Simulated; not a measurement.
# CH4BrGaSi at 2 levels of theory: results, times and hardware

CH4BrGaSi (SMILES [Br][GaH-]1[CH2][SiH+]1) has 8 atoms, and is taken here as neutral and with spin multiplicity 1. A run at the r²SCAN-D4/def2-SVP level (116 basis functions) needed 4.2 s, on 2 threads of an AMD EPYC 7R43 (Zen 3).

Neighbour distances include: Ga–Br 2.28 Å, Ga–Si 2.70 Å, Ga–C 2.05 Å, Si–C 1.91 Å. Single points, computed with an electronic-structure code. Each run used 2 threads of an AMD EPYC 7R43 (Zen 3).
- r²SCAN-D4 (def2-SVP, 116 functions; no search from other starts): 4.2 s; energy −4828.25085 hartree, HOMO–LUMO gap 1.54 eV
- HF (STO-3G, 54 functions): 1.7 s; energy −4770.85822 hartree

No ratio is drawn from the two times, since the runs differ in settings.

The r²SCAN-D4/def2-SVP run was launched with `dft run input.yaml --threads 2 --pin off --max-ram 4350MiB --events-out events.jsonl --progress --plain --runs-dir runs`.

Each time is the wall time of a single run on a shared host, where other jobs can slow it. The program was a development build of December 2026, and later builds may differ in speed. Unless noted, its times include a search for a lower state from other starts. Results belong to these settings; their convergence is not shown here.
